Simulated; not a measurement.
# C4H5FSi: results and run times by method

C4H5FSi (SMILES C=C1C(=[SiH2])C1F) has 11 atoms, and is taken here as neutral and with spin multiplicity 1. A run at the r²SCAN-D4/def2-SVP level (113 basis functions) finished in 7.5 s, on 2 threads of an AMD EPYC (Zen 3).

Neighbour distances include: Si–C 1.75 Å, C–F 1.39 Å, C–C 1.32 to 1.49 Å, Si–H 1.45 Å. Single points, run with an electronic-structure code. Hardware for each run: 2 threads of an AMD EPYC (Zen 3).
- r²SCAN-D4 (def2-SVP, 113 functions; no search from other starts): 7.5 s; energy −544.18434 hartree
- HF (STO-3G, 39 functions): 1.2 s; energy −535.96592 hartree

No cost ratio is given, since the runs differ in settings.

The r²SCAN-D4/def2-SVP run was launched with `dft run input.yaml --threads 2 --pin off --max-ram 4350MiB --events-out events.jsonl --progress --plain --runs-dir runs`.

Each time is the wall time of a single run on a host shared with other jobs, which makes it rough. The times of the program are those of a development build of December 2026. Unless noted, its times include a search for a lower state from other starts. Results belong to these settings; their convergence is not shown here.
